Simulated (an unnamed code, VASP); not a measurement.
# The cost of calculations on BaMnAsF

The system is a crystal of composition BaMnAsF. A relaxation of the atoms at the r²SCAN level (8 atoms, 6×6×4 k mesh) took 1.9 min in the unnamed code, on 4 threads of an Intel Xeon Platinum 8488C (Sapphire Rapids).

Starting cell: 8 atoms, space group P4/nmm, edges of 4.264, 4.264 and 9.559 Å, angles of 90°, 21.73 Å³ per atom. Relaxation of the atoms, run with the unnamed code. Further output: populations and field gradients. Settings: plane waves to 500 eV with PAW; a 6×6×4 k mesh; spin-polarised. r²SCAN took 1.9 min on 4 threads of an Intel Xeon Platinum 8488C (Sapphire Rapids). Result: gap 1.30 eV.

Starting cell: 8 atoms, space group P4/nmm, edges of 4.415, 4.415 and 9.631 Å, angles of 90°, 23.46 Å³ per atom. Relaxation of cell and atoms, run with VASP 6.6.1. Further output: populations. Settings: plane waves to 600 eV with PAW (As, Ba_sv, F, Mn_pv); a 6×6×2 k mesh; spin-polarised; PBE+U (U = 3.9 eV on Mn). Result: relaxed volume 23.26 Å³/atom, gap 1.36 eV.

The r²SCAN run was launched with `dft run input.yaml --threads 4 --pin off --max-ram 10240MiB --backend cpu --events-out ev --progress --plain --runs-dir out`.

Each time is the wall time of a single run on a host shared with other jobs, which makes it rough. The unnamed code was a development build of December 2026, and later builds may differ in speed. With spin, its times can include a search for a lower state. Gaps are read on the k mesh, which can miss the band edges. The results hold for the settings shown, and need not be converged.
